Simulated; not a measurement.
# Timings for Si2H4O2F2: PBEsol and PBE0

Si2H4O2F2 has 10 atoms, and is taken here with a charge of +1 and with spin multiplicity 2. A run at the PBE0/def2-SVPD level (172 basis functions) took 38 s, on 2 threads of an Intel Xeon 6975P-C (Granite Rapids). Every run below took under a minute.

Neighbour distances: Si–F 1.60 to 1.61 Å, Si–O 1.61 to 1.67 Å, Si–H 1.49 Å, O–H 0.96 Å. Single point, computed with an electronic-structure code. Settings: def2-SVPD (172 functions); unrestricted. PBE0 took 38 s on 2 threads of an Intel Xeon 6975P-C (Granite Rapids). Result: energy −930.33598 hartree.

Another geometry was used too. Neighbour distances: Si–F 1.58 Å, Si–O 1.59 to 1.64 Å, Si–H 1.48 Å, O–H 0.96 Å. Single point with forces, computed with an electronic-structure code. Settings: ANO-RCC-VTZP (244 functions); unrestricted. PBEsol-D3(BJ) took 31 s on 4 threads of an Intel Xeon Platinum 8581C (Emerald Rapids). Result: energy −930.29087 hartree.

The PBE0/def2-SVPD run was launched with `dft run input.yaml --threads 2 --pin off --max-ram 4350MiB --events-out events.jsonl --progress --plain --runs-dir runs`.

Times are wall-clock times, each measured once on a host shared with other jobs, which makes it rough. The times of the program are those of a development build of December 2026. Unless noted, its times include a search for a lower state from other starts. Results belong to these settings; their convergence is not shown here.
